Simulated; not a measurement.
# C3H7BO at 2 levels of theory: results, times and hardware

C3H7BO (SMILES BC1(C)CO1) has 12 atoms, and is taken here as neutral and with spin multiplicity 3, which need not be its ground state. A run at the r²SCAN-D4/def2-SVP level (105 basis functions) took 2.1 s, on 2 threads of an Intel Xeon 6975P-C (Granite Rapids).

Neighbour distances include: C–O 1.39 to 1.44 Å, C–C 1.50 Å, B–C 1.53 Å, C–H 1.09 Å. Single point, computed with an electronic-structure code. Settings: cc-pVDZ (105 functions); unrestricted. B97M-V took 33 s on 4 threads of an Arm Neoverse V2. Result: energy −218.37064 hartree.

Another geometry was used too. Neighbour distances include: C–O 1.38 to 1.43 Å, C–C 1.49 to 1.52 Å, B–C 1.56 Å, C–H 1.09 Å. Single point, computed with an electronic-structure code. Settings: def2-SVP (105 functions); unrestricted; no search from other starts. r²SCAN-D4 took 2.1 s on 2 threads of an Intel Xeon 6975P-C (Granite Rapids). Result: energy −218.08651 hartree.

The r²SCAN-D4/def2-SVP run was launched with `dft run input.yaml --threads 2 --pin off --max-ram 5220MiB --events-out events.jsonl --progress --plain --runs-dir runs`.

Each time is the wall time of a single run on a shared host, where other jobs can slow it. The program was a development build of December 2026, and later builds may differ in speed. Unless noted, its times include a search for a lower state from other starts. The results hold for the settings shown, and need not be converged.
